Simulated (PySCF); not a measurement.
# How long does CAM-B3LYP take for C8H10O2?

C8H10O2 (SMILES CC(=O)C1=CCCCC1=O) has 20 atoms, and is taken here as neutral and with spin multiplicity 1. A run at the CAM-B3LYP/def2-SVPD level (286 basis functions) took 1.7 min in PySCF, on 1 thread of an Intel Xeon at 2.5 GHz. Every run below took under five minutes.

Neighbour distances: C–O 1.21 Å, C–C 1.35 to 1.52 Å, C–H 1.10 to 1.11 Å. NMR calculation with field gradients and fields on a grid, run with PySCF 2.14.0 (with in-house routines). Settings: pcSseg-1 (220 functions); density fitting; continuum solvent, chloroform. ωB97X-D took 2.6 min on 1 thread of an Intel Xeon at 2.5 GHz. Result: mean C shielding 77.8 ppm, mean H shielding 28.36 ppm, HOMO–LUMO gap 8.91 eV.

The geometry is the same as above. Single point, run with PySCF 2.14.0 (with in-house routines). Settings: def2-SVPD (286 functions); density fitting; continuum solvent, chloroform. CAM-B3LYP took 1.7 min on 1 thread of an Intel Xeon at 2.5 GHz. Result: energy −460.78388 hartree, HOMO–LUMO gap 7.80 eV, dipole 4.95 D.

Times are wall-clock times, each measured once on a shared host, where other jobs can slow it. The results hold for the settings shown, and need not be converged.
